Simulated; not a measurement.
# Timings for C6H5NO3: PBE, MP2 and more

C6H5NO3 has 15 atoms, and is taken here with a charge of +1 and with spin multiplicity 2. A run at the MP2/def2-QZVPP level (720 basis functions) finished in 2.7 min, on one NVIDIA H100 GPU and 2 threads of an AMD EPYC 7R13 (Zen 3).

Neighbour distances include: N–O 1.21 Å, C–O 1.34 Å, C–N 1.46 Å, C–C 1.38 to 1.40 Å. Single points, run with an electronic-structure code. Settings: unrestricted. Hardware for each run: one NVIDIA H100 GPU and 2 threads of an AMD EPYC 7R13 (Zen 3).

| Method | Basis | Energy (hartree) | Correlation energy (hartree) | Wall time | Notes |
| --- | --- | --- | --- | --- | --- |
| PBE-D4 | def2-TZVPP (380 functions) | −511.30112 | – | 27 s |  |
| r²SCAN-D4 | def2-TZVPP (380 functions) | −511.59095 | – | 31 s |  |
| B3LYP-D4 | def2-TZVPP (380 functions) | −511.86293 | – | 31 s |  |
| PBE0-D4 | def2-TZVPP (380 functions) | −511.28278 | – | 21 s |  |
| ωB97M-V | def2-TZVPP (380 functions) | −511.67614 | – | 42 s |  |
| B2PLYP | def2-TZVPP (380 functions) | −511.45187 | – | 34 s | 10 frozen orbitals |
| MP2 | def2-TZVPP (380 functions) | −510.66548 | −1.72504 | 90 s | 10 frozen orbitals |
| MP2 | def2-QZVPP (720 functions) | −510.81351 | −1.85104 | 2.7 min | 10 frozen orbitals |

No ratio to PBE-D4/def2-TZVPP is drawn for the higher levels, because of different settings or searches for a lower state. ⟨S²⟩ of the unrestricted determinant reaches 1.61, against 0.75 for a pure spin state. A busy host probably lengthened these runs.

The MP2/def2-QZVPP run was launched with `dft run in.yaml --threads 2 --pin off --events-out ev --progress --plain --max-ram 32768MiB --backend cuda --devices 0, --max-vram 18GiB`.

Times are wall-clock times, each measured once on a shared host, where other jobs can slow it. Other jobs may have used the GPU too. The program was a development build of December 2026, and later builds may differ in speed. Unless noted, its times include a search for a lower state from other starts. The results hold for the settings shown, and need not be converged.
